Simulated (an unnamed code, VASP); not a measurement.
How long does HSE06 take for GeSiO4?

The system is a periodic cell of composition GeSiO4. A run at the HSE06 level (72 atoms, 1×1×1 k mesh) finished in 3.2 min in the unnamed code, on 7 threads of an Arm Neoverse V2.

Cell: 72 atoms, space group P1, edges of 8.623, 8.623 and 8.348 Å, angles of 90°, 8.62 Å³ per atom. Single points with forces, populations and analysis of states, computed with the unnamed code. Settings: a 1×1×1 k mesh; no spin polarisation. Hardware for each run: 7 threads of an Arm Neoverse V2.

Method  Basis        Gap (eV)  Largest force (eV/Å)  Wall time
r²SCAN  PAW, 500 eV  3.75      0.157                 24 s
HSE06   PAW, 420 eV  4.99      0.224                 3.2 min

No cost ratio is given, since the runs differ in settings.

The cell is the same as above. Single point with forces, stress and fields on a grid, run with VASP 6.6.1. Settings: plane waves to 520 eV with PAW (Ge_d, O, Si); a 1×1×1 k mesh; no spin polarisation; HSE06 (PRECFOCK = Fast). Result: gap 5.02 eV, pressure −4.9 GPa, largest force 0.206 eV/Å.

The HSE06 (unnamed code) run was launched with:
    dft run in.yaml --threads 7 --pin off --max-ram 26600MiB --runs-dir r --events-out ev --progress --plain

Times are wall-clock times, each measured once on a shared host, where other jobs can slow it. The times of the unnamed code are those of a development build of December 2026. Gaps are read on the k mesh, which can miss the band edges. The 1×1×1 mesh is coarse, and a denser one would cost more. Results belong to these settings; their convergence is not shown here.
